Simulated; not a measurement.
# Si18CN23: results and run times by method

The system is a supercell of composition Si18CN23 with a charge of +1 per cell. A run at the HSE06 level (42 atoms, 1×1×1 shifted k mesh) finished in 9.4 s, on one NVIDIA GB200 GPU and 8 threads of an Arm Neoverse V2.

Cell: 42 atoms, edges of 7.625, 7.625 and 8.731 Å, angles of 90°, 90° and 120°, 10.47 Å³ per atom. Single point with forces, populations and analysis of states, run with an electronic-structure code. Settings: plane waves to 420 eV with PAW; a 1×1×1 shifted k mesh; spin-polarised; symmetry off. HSE06 took 9.4 s on one NVIDIA GB200 GPU and 8 threads of an Arm Neoverse V2. Result: gap 1.03 eV, largest force 1.050 eV/Å.

The forces show that the atoms are well away from equilibrium.

Starting cell: 42 atoms, edges of 7.625, 7.625 and 8.731 Å, angles of 90°, 90° and 120°, 10.47 Å³ per atom. Its atoms' positions may differ from those above. Relaxation of the atoms, computed with an electronic-structure code. Further output: populations. Settings: plane waves to 420 eV with PAW; a 1×1×1 shifted k mesh; spin-polarised; symmetry off. PBEsol took 4.4 s on one NVIDIA GB200 GPU and 8 threads of an Arm Neoverse V2. Result: gap 0.34 eV.

The HSE06 run was launched with `dft run in.yaml --threads 8 --pin off --max-ram 118750MiB --runs-dir r --events-out ev --progress --plain --backend cuda --devices 0, --max-vram 170GiB`.

Times are wall-clock times, each measured once on a host shared with other jobs, which makes it rough. Other jobs may have used the GPU too. The program was a development build of December 2026, and later builds may differ in speed. With spin, its times can include a search for a lower state. Gaps lie between the cell's highest filled and lowest empty level on the k mesh. The 1×1×1 mesh is coarse, and a denser one would cost more. Some runs may not have reached the lowest state. The results hold for the settings shown, and need not be converged.
